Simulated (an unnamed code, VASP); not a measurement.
# CuSi16C16: results and run times by method

The system is a supercell of composition CuSi16C16 with a charge of +1 per cell.

Cell: 33 atoms, edges of 6.188, 6.188 and 10.129 Å, angles of 90°, 90° and 120°, 10.18 Å³ per atom. Single points with forces, computed with the unnamed code. Settings: no spin polarisation. Each one ran with one NVIDIA H100 GPU and 2 threads of an AMD EPYC 7R13 (Zen 3).

| Method | Basis | k mesh | Gap (eV) | Largest force (eV/Å) | Wall time |
| --- | --- | --- | --- | --- | --- |
| LDA | PAW (an earlier set), 420 eV | 1×1×1 shifted | 3.49 | 0.263 | 2.1 s |
| PBE | PAW (an earlier set), 420 eV | 2×2×2 shifted | 2.37 | 0.439 | 3.1 s |
| r²SCAN | PAW (an earlier set), 500 eV | 1×1×1 shifted | 3.94 | 0.095 | 2.0 s |

No ratio to PBE is drawn for r²SCAN, since the runs differ in settings.

Another structure of this composition: 33 atoms, edges of 7.586 Å, angles of 109.5°, 10.18 Å³ per atom. Single points with forces and stress, run with VASP 6.6.1. Settings: a 1×1×1 k mesh; no spin polarisation.

| Method | Basis | Largest force (eV/Å) | Hardware | Notes |
| --- | --- | --- | --- | --- |
| PBE | PAW (C, Cu, Si), 520 eV | 0.015 | 1 MPI rank, AMD EPYC (Zen 5) |  |
| r²SCANh | PAW (C, Cu, Si), 580 eV | 0.364 | 1 MPI rank, Intel Xeon | PRECFOCK = Fast; also fields on a grid |

Each step of the r²SCANh run was launched with `mpirun -np 1 vasp_gam > vasp.out`.

Times are wall-clock times, each measured once on a shared host, where other jobs can slow it. Other jobs may have used the GPU too. The unnamed code was a development build of December 2026, and later builds may differ in speed. Gaps lie between the cell's highest filled and lowest empty level on the k mesh. The 1×1×1 mesh is coarse, and a denser one would cost more. The results hold for the settings shown, and need not be converged.
